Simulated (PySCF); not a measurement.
# C5H9NSi at 2 levels of theory: results, times and hardware

C5H9NSi (SMILES C#C[Si]1(NC)CC1) has 16 atoms, and is taken here as neutral and with spin multiplicity 1. An NMR calculation at the PBE0/pcSseg-1 level (171 basis functions) finished in 41 s in PySCF, on 1 thread of an Arm Neoverse N1. Every run below took under a minute.

Neighbour distances include: Si–N 1.72 Å, Si–C 1.82 to 1.85 Å, C–N 1.45 Å, C–C 1.22 to 1.55 Å. NMR calculations, run with PySCF 2.14.0 (with in-house routines). Settings: pcSseg-1 (171 functions); density fitting. Each one ran with 1 thread of an Arm Neoverse N1.

| Method | Mean C shielding (ppm) | Mean H shielding (ppm) | HOMO–LUMO gap (eV) | Wall time | Notes |
| --- | --- | --- | --- | --- | --- |
| KT3 | 140.1 | 29.71 | 4.59 | 51 s |  |
| PBE0 | 138.9 | 29.76 | 6.49 | 41 s | also field gradients |

No ratio is drawn from the two times, since the runs differ in settings.

Times are wall-clock times, each measured once on a host shared with other jobs, which makes it rough. Results belong to these settings; their convergence is not shown here.
